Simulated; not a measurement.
# TiZnN3 at 2 levels of theory: results, times and hardware

The system is a crystal of composition TiZnN3. A run at the r²SCAN level (10 atoms, 6×6×8 k mesh) needed 14 s, on 1 thread of an Intel Xeon 6975P-C (Granite Rapids). Every run below took under five minutes.

Cell: 10 atoms, space group P6/mmm, edges of 5.518, 5.518 and 4.190 Å, angles of 90°, 90° and 120°, 11.05 Å³ per atom. Single points with forces and stress, computed with an electronic-structure code. Settings: a 6×6×8 k mesh; no spin polarisation. Hardware for each run: 1 thread of an Intel Xeon 6975P-C (Granite Rapids).

| Method | Basis | Gap (eV) | Pressure (GPa) | Largest force (eV/Å) | Wall time | Notes |
| --- | --- | --- | --- | --- | --- | --- |
| PBE | PAW, 420 eV | none | 0.0 | 0.000 | 83 s | also bands on a path, DOS, Bader charges and populations |
| r²SCAN | PAW, 500 eV | none | −3.9 | 0.115 | 14 s |  |

No cost ratio is given, since the runs differ in settings.

The r²SCAN run was launched with `dft run input.yaml --threads 1 --pin off --max-ram 2560MiB --backend cpu --events-out ev --progress --plain --runs-dir out`.

Times are wall-clock times, each measured once on a host shared with other jobs, which makes it rough. The program was a development build of December 2026, and later builds may differ in speed. Results belong to these settings; their convergence is not shown here.
